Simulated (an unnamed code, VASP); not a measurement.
MgSe at 7 levels of theory: results, times and hardware

The system is a crystal of composition MgSe. A run at the B3LYP level (2 atoms, 4×4×5 k mesh) needed 14 s in the unnamed code, on one NVIDIA H100 GPU and 2 threads of an AMD EPYC 7R13 (Zen 3).

Cell: 2 atoms, space group P-6m2, edges of 4.490, 4.490 and 2.759 Å, angles of 90°, 90° and 120°, 24.09 Å³ per atom. Single points with forces and stress, computed with the unnamed code. Settings: no spin polarisation.

Method   Basis        k mesh  Gap (eV)  Pressure (GPa)  Wall time  Hardware                                            Notes
PBE      PAW, 420 eV  6×6×6   none      4.6             0.67 s     1 thread, AMD EPYC 9R45 (Zen 5)
r²SCAN   PAW, 500 eV  7×7×10  none      1.8             13 s       2 threads, Arm Neoverse V2                          also bands on a path and band characters
HF       PAW, 420 eV  4×4×5   none      5.1             80 s       1 × NVIDIA H100 + 2 threads, AMD EPYC 7R13 (Zen 3)
B3LYP    PAW, 420 eV  4×4×5   none      4.1             14 s       1 × NVIDIA H100 + 2 threads, AMD EPYC 7R13 (Zen 3)
PBE0     PAW, 420 eV  4×4×5   none      2.1             18 s       1 × NVIDIA H100 + 2 threads, AMD EPYC 7R13 (Zen 3)
PBEsol0  PAW, 420 eV  4×4×5   none      1.0             36 s       1 × NVIDIA H100 + 2 threads, AMD EPYC 7R13 (Zen 3)

No ratio to PBE is drawn for the higher levels, since the runs differ in hardware and settings.

The starting cell is the same as above. Relaxations of cell and atoms, computed with the unnamed code. Settings: plane waves to 420 eV with PAW; no spin polarisation.

Method  k mesh  Relaxed volume (Å³/atom)  Gap (eV)  Wall time  Hardware
PBE     6×6×6   21.87                     0.45      7.1 s      1 thread, AMD EPYC 9R45 (Zen 5)
B3LYP   4×4×5   22.20                     2.26      1.8 min    1 × NVIDIA H100 + 2 threads, AMD EPYC 7R13 (Zen 3)

No ratio is drawn from the two times, since the runs differ in hardware and settings.

The cell is the same as at the start above. Single points with forces, stress and fields on a grid, run with VASP 6.6.1.

Method      Basis                 k mesh  Gap (eV)  Pressure (GPa)  Hardware                                          Notes
PBE         PAW (Mg, Se), 600 eV  7×7×10  none      2.7             1 MPI rank, Intel Xeon Platinum 8375C (Ice Lake)  no spin polarisation
r²SCAN+SOC  PAW (Mg, Se), 660 eV  5×5×7   –         2.7             1 MPI rank, AMD EPYC 9R14 (Zen 4)                 noncollinear spin; also populations

Each step of the r²SCAN+SOC run was launched with:
    mpirun -np 1 vasp_ncl > vasp.out

Times are wall-clock times, each measured once on a shared host, where other jobs can slow it. Other jobs may have used the GPU too. The times of the unnamed code are those of a development build of December 2026. Gaps are read on the k mesh, which can miss the band edges. The 4×4×5 mesh is coarse, and a denser one would cost more. Results belong to these settings; their convergence is not shown here.
